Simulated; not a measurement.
How long does CCSD(T) take for Cs3H4?

Cs3H4 has 7 atoms, and is taken here as neutral and with spin multiplicity 2. A run at the CCSD(T)/def2-TZVPP level (164 basis functions) finished in 3.2 min, on 4 threads of an AMD EPYC 7B13 (Zen 3), building on an earlier run. Every run below took under five minutes.

Neighbour distances: Cs–Cs 4.29 to 6.02 Å, Cs–H 2.75 to 3.36 Å, H–H 0.77 Å. Single points, run with an electronic-structure code. Settings: unrestricted; no search from other starts; core potential; started from an earlier run. Each one ran with 4 threads of an AMD EPYC 7B13 (Zen 3).

Method     Basis                       Energy (hartree)  Correlation energy (hartree)  Dipole (D)  Wall time  Notes
PBE-D4     def2-TZVP (111 functions)   −62.80007         –                             1.85        2.6 s      also forces
revPBE-D4  def2-TZVP (111 functions)   −62.90411         –                             –           2.6 s
r²SCAN-D4  def2-TZVP (111 functions)   −62.80767         –                             –           4.4 s
PBE0-D4    def2-TZVP (111 functions)   −62.78010         –                             –           2.9 s
B2PLYP     def2-TZVP (111 functions)   −62.51767         –                             –           3.6 s      no frozen orbitals
CCSD(T)    def2-TZVPP (164 functions)  −62.38826         −0.58063                      –           3.2 min    no frozen orbitals

No ratio to PBE-D4/def2-TZVP is drawn for the higher levels, since the runs differ in settings.

The CCSD(T)/def2-TZVPP run was launched with:
    dft run in.yaml --threads 4 --pin off --events-out ev --progress --plain --max-ram 3916MiB

Each time is the wall time of a single run on a host shared with other jobs, which makes it rough. The program was a development build of December 2026, and later builds may differ in speed. The results hold for the settings shown, and need not be converged.
